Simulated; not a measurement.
# How long does CCSD(T) take for C2H5BBe?

C2H5BBe has 9 atoms, and is taken here as neutral and with spin multiplicity 1. A run at the CCSD(T)/def2-TZVP level (142 basis functions) finished in 25 s, on 1 thread of an Arm Neoverse V2. Every run below took under a minute.

Neighbour distances include: C–C 1.49 Å, B–C 1.36 Å, Be–C 1.72 Å, Be–B 2.03 Å. Single points, run with an electronic-structure code. Each one ran with 1 thread of an Arm Neoverse V2.
- r²SCAN-D4 (def2-SVP, 76 functions; no search from other starts): 1.5 s; energy −118.56937 hartree
- HF (STO-3G, 25 functions): 0.12 s; energy −116.44733 hartree

No cost ratio is given, since the runs differ in settings.

Another geometry was used too. Neighbour distances include: C–C 1.50 Å, B–C 1.35 Å, Be–C 1.70 Å, Be–B 2.11 Å. Single point, run with an electronic-structure code. Settings: def2-TZVP (142 functions). CCSD(T) (3 frozen orbitals) took 25 s on 1 thread of an Arm Neoverse V2. Result: energy −118.49855 hartree, correlation energy −0.55990 hartree.

The CCSD(T)/def2-TZVP run was launched with `dft run input.yaml --threads 1 --pin off --max-ram 2610MiB --events-out events.jsonl --progress --plain --runs-dir runs`.

Each time is the wall time of a single run on a shared host, where other jobs can slow it. The program was a development build of December 2026, and later builds may differ in speed. Unless noted, its times include a search for a lower state from other starts. The results hold for the settings shown, and need not be converged.
